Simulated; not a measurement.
# BGeH: results and run times by method

BGeH has 3 atoms, and is taken here as neutral and with spin multiplicity 5, which need not be its ground state. A run at the full CI/cc-pVDZ level (46 basis functions) needed 2.0 min, on one NVIDIA H100 GPU and 2 threads of an AMD EPYC 7R13 (Zen 3). Every run below took under five minutes.

Neighbour distances: B–Ge 1.94 Å, B–H 1.19 Å. Single points, run with an electronic-structure code.

| Method | Basis | Energy (hartree) | Correlation energy (hartree) | Dipole (D) | Wall time | Hardware | Notes |
| --- | --- | --- | --- | --- | --- | --- | --- |
| PBE | cc-pVDZ (46 functions) | −2101.82824 | – | – | 1.2 s | 1 thread, AMD EPYC 7R13 (Zen 3) | unrestricted |
| r²SCAN | cc-pVDZ (46 functions) | −2102.16312 | – | 1.10 | 2.6 s | 1 thread, AMD EPYC 7R13 (Zen 3) | unrestricted; also forces |
| HF | cc-pVDZ (46 functions) | −2100.42422 | – | – | 0.54 s | 1 thread, AMD EPYC 7R13 (Zen 3) | unrestricted |
| B3LYP | cc-pVDZ (46 functions) | −2102.23058 | – | – | 1.8 s | 1 thread, AMD EPYC 7R13 (Zen 3) | unrestricted |
| CAM-B3LYP | cc-pVDZ (46 functions) | −2102.27680 | – | – | 1.7 s | 1 thread, AMD EPYC 7R13 (Zen 3) | unrestricted |
| PBE0 | cc-pVDZ (46 functions) | −2101.89030 | – | 1.07 | 1.4 s | 1 thread, AMD EPYC 7R13 (Zen 3) | unrestricted; also forces |
| B2PLYP | cc-pVDZ (46 functions) | −2101.73325 | – | – | 1.4 s | 1 thread, AMD EPYC 7R13 (Zen 3) | 15 frozen orbitals; unrestricted |
| RPA@PBE | cc-pVDZ (46 functions) | −2100.62802 | −0.22914 | – | 2.0 s | 1 thread, AMD EPYC 7R13 (Zen 3) | 15 frozen orbitals; unrestricted |
| CCSD(T) | cc-pVDZ (46 functions) | −2100.55607 | −0.13185 | – | 2.3 s | 1 thread, AMD EPYC 7R13 (Zen 3) | 15 frozen orbitals; unrestricted; also forces |
| CCSD(T) | cc-pVTZ (87 functions) | −2100.65784 | −0.15755 | – | 16 s | 1 thread, AMD EPYC 7R13 (Zen 3) | 15 frozen orbitals; unrestricted; also forces |
| CCSDT(Q) | cc-pVDZ (46 functions) | −2100.55739 | −0.13317 | – | 5.5 s | 1 thread, AMD EPYC 7R13 (Zen 3) | 15 frozen orbitals; unrestricted |
| CCSDTQ | cc-pVDZ (46 functions) | −2100.55743 | −0.13320 | – | 24 s | 1 × NVIDIA H100 + 2 threads, AMD EPYC 7R13 (Zen 3) | 15 frozen orbitals; unrestricted |
| full CI | cc-pVDZ (46 functions) | −2100.55675 | – | – | 2.0 min | 1 × NVIDIA H100 + 2 threads, AMD EPYC 7R13 (Zen 3) | 15 frozen orbitals; restricted open-shell |

No ratio to PBE/cc-pVDZ is drawn for the higher levels, because of different hardware or settings or searches for a lower state. CCSDTQ/cc-pVDZ lies 1.36 millihartree below CCSD(T)/cc-pVDZ.

The full CI/cc-pVDZ run was launched with `dft run in.yaml --threads 2 --pin off --events-out ev --progress --plain --max-ram 49920MiB --backend cuda --devices 0, --max-vram 37GiB`.

Each time is the wall time of a single run on a host shared with other jobs, which makes it rough. Other jobs may have used the GPU too. The program was a development build of December 2026, and later builds may differ in speed. Unless noted, its times include a search for a lower state from other starts. The results hold for the settings shown, and need not be converged.
